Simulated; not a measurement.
# C4H8FGeN: results and run times by method

C4H8FGeN (SMILES CC#[C][GeH]([F])[NH]C) has 15 atoms, and is taken here as neutral and with spin multiplicity 3, which need not be its ground state. A run at the CCSD(T)/def2-SVP level (156 basis functions) needed 5.0 min, on 4 threads of an Arm Neoverse V1. Every run below took under ten minutes.

Neighbour distances include: Ge–F 1.77 Å, Ge–N 1.80 Å, Ge–C 1.92 Å, C–N 1.44 Å. Single points, run with an electronic-structure code. Settings: unrestricted. Hardware for each run: 4 threads of an Arm Neoverse V1.

| Method | Basis | Energy (hartree) | Correlation energy (hartree) | Wall time | Notes |
| --- | --- | --- | --- | --- | --- |
| MP2 | def2-TZVPP (346 functions) | −2386.72195 | −1.31126 | 46 s | 15 frozen orbitals |
| CCSD(T) | def2-SVP (156 functions) | −2385.94403 | −1.16461 | 5.0 min | 15 frozen orbitals |

No cost ratio is given, since the runs differ in settings.

Another geometry was used too. Neighbour distances include: Ge–F 1.75 Å, Ge–N 1.80 Å, Ge–C 1.88 Å, C–N 1.44 Å. Single point, computed with an electronic-structure code. Settings: def2-SVPD (225 functions); unrestricted. PBE0 took 48 s on 4 threads of an Arm Neoverse V1. Result: energy −2387.55812 hartree.

The CCSD(T)/def2-SVP run was launched with `dft run input.yaml --threads 4 --pin off --max-ram 7830MiB --events-out events.jsonl --progress --plain --runs-dir runs`.

Each time is the wall time of a single run on a shared host, where other jobs can slow it. The times of the program are those of a development build of December 2026. Unless noted, its times include a search for a lower state from other starts. Results belong to these settings; their convergence is not shown here.
